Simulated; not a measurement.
# Timings for AgSi48O96: PBE, HSE06 and more

The system is a supercell of composition AgSi48O96 with a charge of +1 per cell. A run at the HSE06 level (145 atoms, 1×1×1 k mesh) needed 5.8 min, on 8 threads of an Arm Neoverse V2, building on an earlier run. Every run below took under ten minutes.

Cell: 145 atoms, edges of 11.362, 14.372 and 14.189 Å, angles of 90°, 90° and 108.4°, 15.16 Å³ per atom. Single points with forces, computed with an electronic-structure code. Settings: no spin polarisation. Each run used 8 threads of an Arm Neoverse V2.

| Method | Basis | k mesh | Gap (eV) | Largest force (eV/Å) | Wall time | Notes |
| --- | --- | --- | --- | --- | --- | --- |
| PBE | PAW (an earlier set), 420 eV | 2×2×2 shifted | 4.47 | 0.032 | 3.4 min | started from an earlier run; also populations and analysis of states |
| r²SCAN | PAW (an earlier set), 500 eV | 1×1×1 | 5.00 | 0.276 | 34 s |  |
| HSE06 | PAW (an earlier set), 420 eV | 1×1×1 | 6.30 | 0.327 | 5.8 min | started from an earlier run; also populations and analysis of states |

No ratio to PBE is drawn for r²SCAN or HSE06, since the runs differ in settings.

The HSE06 run was launched with `dft run input.yaml --threads 8 --pin off --max-ram 19783MiB --backend cpu --events-out ev --progress --plain --runs-dir out`.

Times are wall-clock times, each measured once on a host shared with other jobs, which makes it rough. The program was a development build of December 2026, and later builds may differ in speed. Gaps lie between the cell's highest filled and lowest empty level on the k mesh. Results belong to these settings; their convergence is not shown here.
